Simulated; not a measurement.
# What PBE and CCSD(T) cost for SiHSO

SiHSO has 4 atoms, and is taken here with a charge of +1 and with spin multiplicity 1. A run at the CCSD(T)/def2-TZVPP level (129 basis functions) took 7.0 s, on 2 threads of an Arm Neoverse V2.

Neighbour distances: Si–S 2.30 Å, S–O 1.70 Å, Si–O 1.65 Å, S–H 1.36 Å. Single points, computed with an electronic-structure code. Settings: def2-TZVPP (129 functions). Hardware for each run: 2 threads of an Arm Neoverse V2.

| Method | Energy (hartree) | Correlation energy (hartree) | HOMO–LUMO gap (eV) | Wall time | Notes |
| --- | --- | --- | --- | --- | --- |
| PBE-D4 | −762.86862 | – | – | 1.0 s |  |
| r²SCAN-D4 | −763.15946 | – | – | 2.4 s |  |
| B3LYP-D4 | −763.29350 | – | – | 1.6 s |  |
| PBE0-D4 | −762.91346 | – | 5.94 | 1.4 s |  |
| ωB97M-V | −763.20331 | – | – | 4.5 s |  |
| CCSD(T) | −762.20714 | −0.53935 | – | 7.0 s | 11 frozen orbitals |

With matching settings and hardware, r²SCAN-D4 took about 2.4 times as long as PBE-D4, ωB97M-V about 4.5 times and CCSD(T) about 7.0 times.

The CCSD(T) run was launched with `dft run in.yaml --threads 2 --pin off --events-out ev --progress --plain --max-ram 4352MiB`.

Times are wall-clock times, each measured once on a shared host, where other jobs can slow it. The times of the program are those of a development build of December 2026. Unless noted, its times include a search for a lower state from other starts. Results belong to these settings; their convergence is not shown here.
